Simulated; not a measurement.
# How long does HSE06 take for Ge32Si32F?

The system is a supercell of composition Ge32Si32F with a charge of −1 per cell. A run at the HSE06 level (65 atoms, 1×1×1 shifted k mesh) took 36 s, on one NVIDIA GB300 GPU and 8 threads of an Arm Neoverse V2. Every run below took under a minute.

Cell: 65 atoms, edges of 11.079 Å, angles of 90°, 20.92 Å³ per atom. Single point with forces, populations and analysis of states, computed with an electronic-structure code. Settings: plane waves to 420 eV with PAW; a 1×1×1 shifted k mesh; no spin polarisation; symmetry off. HSE06 took 36 s on one NVIDIA GB300 GPU and 8 threads of an Arm Neoverse V2. Result: gap 1.81 eV, largest force 0.037 eV/Å.

Starting cell: 65 atoms, edges of 11.079 Å, angles of 90°, 20.92 Å³ per atom. Its atoms' positions may differ from those above. Relaxation of the atoms, run with an electronic-structure code. Further output: populations. Settings: plane waves to 420 eV with PAW; a 1×1×1 shifted k mesh; no spin polarisation; symmetry off. PBEsol took 5.6 s on one NVIDIA GB300 GPU and 8 threads of an Arm Neoverse V2. Result: gap 1.11 eV.

The HSE06 run was launched with `dft run in.yaml --threads 8 --pin off --max-ram 118750MiB --runs-dir r --events-out ev --progress --plain --backend cuda --devices 0,`.

Each time is the wall time of a single run on a host shared with other jobs, which makes it rough. Other jobs may have used the GPU too. The program was a development build of December 2026, and later builds may differ in speed. Gaps lie between the cell's highest filled and lowest empty level on the k mesh. Results belong to these settings; their convergence is not shown here.
